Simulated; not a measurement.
# How long does CCSD(T) take for C5H5ClSe?

C5H5ClSe (SMILES Cc1cc[se]c1Cl) has 12 atoms, and is taken here as neutral and with spin multiplicity 1. A run at the CCSD(T)/def2-SVP level (145 basis functions) took 58 s, on 4 threads of an Arm Neoverse N1. Every run below took under a minute.

Neighbour distances: C–Se 1.87 to 1.88 Å, C–Cl 1.73 Å, C–C 1.37 to 1.50 Å, C–H 1.09 to 1.10 Å. Single points, computed with an electronic-structure code. Hardware for each run: 4 threads of an Arm Neoverse N1.

| Method | Basis | Energy (hartree) | Correlation energy (hartree) | Wall time | Notes |
| --- | --- | --- | --- | --- | --- |
| MP2 | def2-TZVPP (315 functions) | −3052.91652 | −1.27505 | 20 s | 19 frozen orbitals |
| CCSD(T) | def2-SVP (145 functions) | −3052.09465 | −1.12236 | 58 s | 19 frozen orbitals |

No ratio is drawn from the two times, since the runs differ in settings.

Another geometry was used too. Neighbour distances: C–Se 1.86 to 1.87 Å, C–Cl 1.71 Å, C–C 1.35 to 1.49 Å, C–H 1.07 to 1.09 Å. Single point, computed with an electronic-structure code. Settings: def2-SVP (145 functions); no search from other starts. r²SCAN-D4 took 3.9 s on 4 threads of an Arm Neoverse N1. Result: energy −3054.55123 hartree.

The CCSD(T)/def2-SVP run was launched with `dft run input.yaml --threads 4 --pin off --max-ram 7830MiB --events-out events.jsonl --progress --plain --runs-dir runs`.

Each time is the wall time of a single run on a host shared with other jobs, which makes it rough. The times of the program are those of a development build of December 2026. Unless noted, its times include a search for a lower state from other starts. The results hold for the settings shown, and need not be converged.
